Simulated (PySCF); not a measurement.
# How long does PBE0 take for CH10B2N2?

CH10B2N2 (SMILES C[NH+]1[BH2-][NH2+][BH2-]1) has 15 atoms, and is taken here as neutral and with spin multiplicity 1. An NMR calculation at the PBE0/pcSseg-1 level (135 basis functions) needed 30 s in PySCF, on 1 thread of an Arm Neoverse N1. Every run below took under a minute.

Neighbour distances include: C–N 1.46 Å, B–N 1.59 Å, N–H 1.01 Å, C–H 1.09 Å. NMR calculations with field gradients and fields on a grid, computed with PySCF 2.14.0 (with in-house routines). Settings: density fitting.

| Method | Basis | Mean C shielding (ppm) | Mean H shielding (ppm) | HOMO–LUMO gap (eV) | Wall time | Hardware |
| --- | --- | --- | --- | --- | --- | --- |
| PBE0 | pcSseg-1 (135 functions) | 145.1 | 29.16 | 9.01 | 30 s | 1 thread, Arm Neoverse N1 |
| WP04 | pcseg-1 (120 functions) | 144.4 | 29.80 | 8.63 | 14 s | 1 thread, Intel Xeon at 2.6 GHz |

No ratio is drawn from the two times, since the runs differ in hardware and settings.

Each time is the wall time of a single run on a shared host, where other jobs can slow it. The results hold for the settings shown, and need not be converged.
